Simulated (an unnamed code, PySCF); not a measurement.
C4H5BCl2 at 8 levels of theory: results, times and hardware

C4H5BCl2 (SMILES CCC#CB(Cl)Cl) has 12 atoms, and is taken here as neutral and with spin multiplicity 1.

Neighbour distances: B–Cl 1.75 Å, C–C 1.22 to 1.53 Å, B–C 1.50 Å, C–H 1.10 Å. NMR calculations, run with PySCF 2.14.0 (with in-house routines). Settings: pcSseg-1 (158 functions); density fitting. Hardware for each run: 1 thread of an Arm Neoverse N1.

Method     Mean C shielding (ppm)  Mean H shielding (ppm)  HOMO–LUMO gap (eV)  Wall time
KT2        123.1                   29.43                   3.99                31 s
PBE        116.3                   29.47                   3.96                30 s
BHandHLYP  121.2                   29.75                   8.14                21 s
PBE0       121.0                   29.57                   6.03                22 s
mPW1PW91   120.2                   29.62                   6.04                21 s

With matching settings and hardware, PBE0 took about 0.73 times as long as PBE. A ratio under one can come from fewer iterations or a quieter host.

Another geometry was used too. Neighbour distances: B–Cl 1.77 Å, C–C 1.23 to 1.54 Å, B–C 1.51 Å, C–H 1.11 Å. Single points, computed with the unnamed code. Hardware for each run: 4 threads of an Arm Neoverse V2.

Method   Basis                       Energy (hartree)  Correlation energy (hartree)  Notes
MP2      def2-TZVPP (309 functions)  −1099.31578       −1.11500                      15 frozen orbitals
CCSD(T)  def2-SVP (131 functions)    −1098.66560       −0.97044                      15 frozen orbitals

Another geometry was used too. Neighbour distances: B–Cl 1.73 Å, C–C 1.21 to 1.53 Å, B–C 1.50 Å, C–H 1.09 Å. Single point, run with the unnamed code. Settings: def2-SVP (131 functions); no search from other starts. r²SCAN-D4 result: energy −1100.13844 hartree.

The CCSD(T)/def2-SVP run was launched with:
    dft run input.yaml --threads 4 --pin off --max-ram 7830MiB --events-out events.jsonl --progress --plain --runs-dir runs

Times are wall-clock times, each measured once on a shared host, where other jobs can slow it. The results hold for the settings shown, and need not be converged.
